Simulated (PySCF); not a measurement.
# What M06-L and r²SCAN cost for EuN3H6

EuN3H6 has 10 atoms, and is taken here with a charge of −1 and with spin multiplicity 1. A run at the r²SCAN level (103 basis functions) needed 12 s in PySCF, on 2 threads of an AMD EPYC 7R43 (Zen 3), building on an earlier run. Every run below took under a minute.

Neighbour distances: Eu–N 2.43 Å, N–H 1.02 to 1.03 Å. Single points with forces, computed with PySCF 2.14.0. Settings: Eu lcecp-0-SVP with ECP53, N def2-SVP, H def2-SVP (103 functions); density fitting; 7 f electrons in the core, outside the multiplicity; started from an earlier run. Hardware for each run: 2 threads of an AMD EPYC 7R43 (Zen 3).

| Method | Energy (hartree) | HOMO–LUMO gap (eV) | Wall time |
| --- | --- | --- | --- |
| M06-L | −197.15079 | 2.87 | 13 s |
| r²SCAN | −197.08287 | 2.56 | 12 s |

No cost ratio is given, because of a start from an earlier run. The highest filled level lies above zero in at least one run, where the extra charge is then held only by the finite basis.

The r²SCAN run was launched with `OMP_NUM_THREADS=2 python run.py`.

Each time is the wall time of a single run on a shared host, where other jobs can slow it. The results hold for the settings shown, and need not be converged.
